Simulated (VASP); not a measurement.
# How long does HSE06 take for Na16HF15?

The system is a supercell of composition Na16HF15. A run at the HSE06 level (32 atoms, 1×1×1 k mesh) needed 2.7 min in VASP, on one NVIDIA H100 GPU and 1 MPI rank on an Intel Xeon Platinum 8481C (Sapphire Rapids). Every run below took under five minutes.

Cell: 32 atoms, edges of 8.142 Å, angles of 109.5°, 12.99 Å³ per atom. Single point with forces, stress and fields on a grid, computed with VASP 6.6.1. Settings: plane waves to 520 eV with PAW (F, H, Na_pv); a 1×1×1 k mesh; no spin polarisation. HSE06 (PRECFOCK = Fast) took 2.7 min on one NVIDIA H100 GPU and 1 MPI rank on an Intel Xeon Platinum 8481C (Sapphire Rapids). Result: gap 5.51 eV, pressure −1.2 GPa, largest force 3.973 eV/Å.

The forces show that the atoms are well away from equilibrium. The time of HSE06 includes a first step with PBE, which took 32 s.

Another structure of this composition, at the start: 32 atoms, edges of 8.165 Å, angles of 109.5°, 13.09 Å³ per atom. Relaxation of the atoms, run with VASP 6.6.1. Settings: plane waves to 520 eV with PAW (F, H, Na_pv); a 2×2×2 shifted k mesh; no spin polarisation. PBE took 3.3 min with 4 MPI ranks on an Intel Xeon Platinum 8488C (Sapphire Rapids). Result: gap 4.96 eV.

Each step of the HSE06 run was launched with `mpirun -np 1 vasp_gam > vasp.out`.

Each time is the wall time of a single run on a shared host, where other jobs can slow it. Other jobs may have used the GPU too. Gaps lie between the cell's highest filled and lowest empty level on the k mesh. The 1×1×1 mesh is coarse, and a denser one would cost more. Results belong to these settings; their convergence is not shown here.
